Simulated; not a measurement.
# How long does PBE0 take for SbBr3?

SbBr3 has 4 atoms, and is taken here with a charge of −1 and with spin multiplicity 2. A run at the PBE0-D4/def2-TZVPD level (227 basis functions) finished in 9.5 s, on 4 threads of an Intel Xeon 6975P-C (Granite Rapids), building on an earlier run. Every run below took under ten seconds.

Neighbour distances: Sb–Br 2.53 Å. Single points, run with an electronic-structure code. Settings: def2-TZVPD (227 functions); unrestricted; no search from other starts; core potential; started from an earlier run. Each one ran with 4 threads of an Intel Xeon 6975P-C (Granite Rapids).

| Method | Energy (hartree) | Wall time |
| --- | --- | --- |
| PBE-D4 | −7961.74741 | 3.2 s |
| r²SCAN-D4 | −7962.95042 | 7.5 s |
| PBE0-D4 | −7962.01767 | 9.5 s |

No ratio to PBE-D4 is drawn for r²SCAN-D4 or PBE0-D4, because of a start from an earlier run. The highest filled level lies above zero in at least one run, where the extra charge is then held only by the finite basis.

The PBE0-D4 run was launched with `dft run in.yaml --threads 4 --pin off --events-out ev --progress --plain --max-ram 3916MiB`.

Times are wall-clock times, each measured once on a shared host, where other jobs can slow it. The times of the program are those of a development build of December 2026. Results belong to these settings; their convergence is not shown here.
